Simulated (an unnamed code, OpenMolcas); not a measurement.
# C3H7I: results and run times by method

C3H7I has 11 atoms, and is taken here with a charge of +1 and with spin multiplicity 2. A run at the CCSD(T)/def2-SVP level (103 basis functions) needed 7.4 min in the unnamed code, on 1 thread of an Arm Neoverse V1.

Neighbour distances: C–I 2.17 Å, C–C 1.51 Å, C–H 1.09 to 1.10 Å. Single points, run with the unnamed code. Settings: def2-SVP (103 functions); unrestricted; core potential. Hardware for each run: 1 thread of an Arm Neoverse V1.

| Method | Energy (hartree) | Correlation energy (hartree) | Wall time | Notes |
| --- | --- | --- | --- | --- |
| PBE | −415.62331 | – | 64 s |  |
| SVWN5 | −414.25817 | – | 50 s |  |
| r²SCAN | −415.84352 | – | 3.9 min |  |
| HF | −413.93714 | – | 29 s |  |
| B3LYP | −415.90280 | – | 71 s |  |
| PBE0 | −415.67307 | – | 57 s |  |
| ωB97M-V | −415.70628 | – | 10 min |  |
| B2PLYP | −415.37818 | – | 98 s | 7 frozen orbitals |
| MP2 | −414.46820 | −0.53106 | 26 s | 7 frozen orbitals |
| CCSD(T) | −414.53817 | −0.60102 | 7.4 min | 7 frozen orbitals |

No ratio to PBE is drawn for the higher levels, because of different settings or searches for a lower state. MP2 gives 88 % of the correlation energy of CCSD(T).

The geometry is the same as above. Single points, computed with OpenMolcas 26.06. Settings: def2-SVP (103 functions); unrestricted; core potential. Each one ran with 1 thread of an Arm Neoverse N1.

| Method | Energy (hartree) |
| --- | --- |
| SVWN5 | −414.25815 |
| r²SCAN | −415.84291 |
| HF | −413.93677 |
| B3LYP | −415.90280 |

The CCSD(T) run was launched with `dft run molecule.yaml --threads 1 --pin off --max-ram 3480MiB --events-out events.jsonl --progress --plain --runs-dir runs`.

Times are wall-clock times, each measured once on a shared host, where other jobs can slow it. The unnamed code was a development build of December 2026, and later builds may differ in speed. Unless noted, its times include a search for a lower state from other starts. The results hold for the settings shown, and need not be converged.
